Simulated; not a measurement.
LiSi47C47: results and run times by method

The system is a supercell of composition LiSi47C47 with a charge of +1 per cell. A run at the HSE06 level (95 atoms, 1×1×1 shifted k mesh) needed 67 s, on one NVIDIA H100 GPU and 4 threads of an AMD EPYC 7R13 (Zen 3), building on an earlier run. Every run below took under five minutes.

Cell: 95 atoms, edges of 10.718, 10.718 and 10.129 Å, angles of 90°, 90° and 120°, 10.61 Å³ per atom. Single points with forces, run with an electronic-structure code. Settings: spin-polarised; total moment held. Each run used one NVIDIA H100 GPU and 4 threads of an AMD EPYC 7R13 (Zen 3).

Method  Basis        k mesh         Gap (eV)  Largest force (eV/Å)  Net moment (μB)  Wall time  Notes
PBE     PAW, 420 eV  2×2×2 shifted  0.56      0.062                 2.00             19 s       started from an earlier run; also populations, field gradients and analysis of states
r²SCAN  PAW, 500 eV  1×1×1 shifted  0.88      0.202                 2.00             8.9 s
HSE06   PAW, 420 eV  1×1×1 shifted  –         0.293                 –                67 s       started from an earlier run; also populations, field gradients and analysis of states

No ratio to PBE is drawn for r²SCAN or HSE06, since the runs differ in settings. At one k point in this cell, the results of HSE06 may be off.

Times are wall-clock times, each measured once on a shared host, where other jobs can slow it. Other jobs may have used the GPU too. The program was a development build of December 2026, and later builds may differ in speed. With spin, its times can include a search for a lower state. Gaps lie between the cell's highest filled and lowest empty level on the k mesh. Results belong to these settings; their convergence is not shown here.
